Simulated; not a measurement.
LaN3H6: results and run times by method

LaN3H6 has 10 atoms, and is taken here as neutral and with spin multiplicity 3, which need not be its ground state. A run at the PBE0-D4/def2-TZVP level (169 basis functions) needed 4.1 s, on 4 threads of an Arm Neoverse V1.

Neighbour distances: La–N 2.32 Å, N–H 1.02 Å. Single points, run with an electronic-structure code. Settings: def2-TZVP (169 functions); unrestricted; no search from other starts; core potential. Hardware for each run: 4 threads of an Arm Neoverse V1.

Method     Energy (hartree)  Wall time  Notes
PBE-D4     −199.32194        3.0 s      started from an earlier run
r²SCAN-D4  −199.41484        7.0 s      started from an earlier run
PBE0-D4    −199.28478        4.1 s

No ratio to PBE-D4 is drawn for r²SCAN-D4 or PBE0-D4, because of different settings or a start from an earlier run.

The PBE0-D4 run was launched with:
    dft run in.yaml --threads 4 --pin off --events-out ev --progress --plain --max-ram 3916MiB

Each time is the wall time of a single run on a shared host, where other jobs can slow it. The program was a development build of December 2026, and later builds may differ in speed. The results hold for the settings shown, and need not be converged.
